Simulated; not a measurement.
# What PBE and r²SCAN cost for RbSb4F13

The system is a crystal of composition RbSb4F13. A run at the r²SCAN level (18 atoms, 5×5×5 k mesh) needed 57 s, on 1 thread of an Intel Xeon 6975P-C (Granite Rapids). Every run below took under ten minutes.

Cell: 18 atoms, space group I4/m, edges of 7.562 Å, angles of 100.9°, 100.9° and 128.6°, 16.92 Å³ per atom. Single points with forces, stress, populations, fields on a grid and field gradients, computed with an electronic-structure code. Settings: a 5×5×5 k mesh. Each run used 1 thread of an Intel Xeon 6975P-C (Granite Rapids).
- PBE+SOC (plane waves to 420 eV with fully relativistic PAW; noncollinear spin): 5.0 min; gap 4.74 eV, pressure 1.6 GPa, largest force 0.024 eV/Å
- r²SCAN (plane waves to 500 eV with PAW; no spin polarisation): 57 s; gap 5.20 eV, pressure −2.2 GPa, largest force 0.795 eV/Å

No ratio is drawn from the two times, since the runs differ in settings.

The r²SCAN run was launched with `dft run input.yaml --threads 1 --pin off --max-ram 3072MiB --backend cpu --events-out ev --progress --plain --runs-dir out`.

Times are wall-clock times, each measured once on a shared host, where other jobs can slow it. The times of the program are those of a development build of December 2026. With spin, its times can include a search for a lower state. Gaps are read on the k mesh, which can miss the band edges. Results belong to these settings; their convergence is not shown here.
